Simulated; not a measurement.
# What PBE and r²SCAN cost for CaSb2

The system is a crystal of composition CaSb2. A relaxation of cell and atoms at the r²SCAN level (6 atoms, 4×4×4 k mesh) needed 1.8 min, on 1 thread of a virtual AMD Turin (Zen 5). Every run below took under five minutes.

Starting cell: 6 atoms, space group P4/nmm, edges of 4.806, 4.806 and 7.333 Å, angles of 90°, 28.23 Å³ per atom. Relaxations of cell and atoms, computed with an electronic-structure code. Settings: a 4×4×4 k mesh; no spin polarisation.
- PBE (plane waves to 420 eV with PAW): 30 s on 1 thread of an AMD EPYC 9R45 (Zen 5); relaxed volume 29.56 Å³/atom, no gap
- r²SCAN (plane waves to 500 eV with PAW): 1.8 min on 1 thread of a virtual AMD Turin (Zen 5); relaxed volume 29.14 Å³/atom, no gap

No ratio is drawn from the two times, since the runs differ in hardware and settings.

The r²SCAN run was launched with `dft run input.yaml --threads 1 --pin off --max-ram 3072MiB --backend cpu --events-out ev --progress --plain --runs-dir out`.

Times are wall-clock times, each measured once on a host shared with other jobs, which makes it rough. The program was a development build of December 2026, and later builds may differ in speed. The results hold for the settings shown, and need not be converged.
